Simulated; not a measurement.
# CeTe2 at 3 levels of theory: results, times and hardware

The system is a crystal of composition CeTe2. A run at the HSE06 level (3 atoms, 4×4×4 k mesh) needed 80 s, on 2 threads of an Arm Neoverse V1. Every run below took under five minutes.

Cell: 3 atoms, space group R-3m, edges of 7.485 Å, angles of 35.2°, 41.46 Å³ per atom. Single points with forces, stress, populations and fields on a grid, computed with an electronic-structure code. Settings: no spin polarisation. Hardware for each run: 2 threads of an Arm Neoverse V1.

| Method | Basis | k mesh | Gap (eV) | Pressure (GPa) | Largest force (eV/Å) | Wall time | Notes |
| --- | --- | --- | --- | --- | --- | --- | --- |
| PBE | PAW, 420 eV | 10×10×10 | 0.57 | 0.0 | 0.000 | 75 s | also bands on a path, DOS and Bader charges |
| r²SCAN | PAW, 500 eV | 10×10×10 | 0.71 | −0.3 | 0.028 | 65 s |  |
| HSE06 | PAW, 420 eV | 4×4×4 | 1.26 | −1.3 | 0.283 | 80 s |  |

No ratio to PBE is drawn for r²SCAN or HSE06, since the runs differ in settings.

The HSE06 run was launched with `dft run input.yaml --threads 2 --pin off --max-ram 2662MiB --backend cpu --events-out ev --progress --plain --runs-dir out`.

Times are wall-clock times, each measured once on a shared host, where other jobs can slow it. The program was a development build of December 2026, and later builds may differ in speed. Gaps are read on the k mesh, which can miss the band edges. Results belong to these settings; their convergence is not shown here.
